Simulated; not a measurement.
NbS2: results and run times by method

NbS2 has 3 atoms, and is taken here with a charge of −1 and with spin multiplicity 3, which need not be its ground state. A run at the PBE0-D4/def2-TZVPD level (132 basis functions) needed 8.5 s, on 4 threads of an Arm Neoverse V2.

Neighbour distances: Nb–S 2.32 Å, S–S 2.06 Å. Single points, computed with an electronic-structure code. Settings: def2-TZVPD (132 functions); unrestricted; no search from other starts; core potential. Each one ran with 4 threads of an Arm Neoverse V2.

Method     Energy (hartree)  Wall time  Notes
PBE-D4     −853.09458        5.5 s      started from an earlier run
r²SCAN-D4  −853.38159        15 s       started from an earlier run
PBE0-D4    −853.11915        8.5 s

No ratio to PBE-D4 is drawn for r²SCAN-D4 or PBE0-D4, because of different settings or a start from an earlier run. The highest filled level lies above zero in at least one run, where the extra charge is then held only by the finite basis. ⟨S²⟩ of the unrestricted determinant reaches 2.70, against 2.00 for a pure spin state.

The PBE0-D4 run was launched with:
    dft run in.yaml --threads 4 --pin off --events-out ev --progress --plain --max-ram 3916MiB

Times are wall-clock times, each measured once on a shared host, where other jobs can slow it. The program was a development build of December 2026, and later builds may differ in speed. Results belong to these settings; their convergence is not shown here.
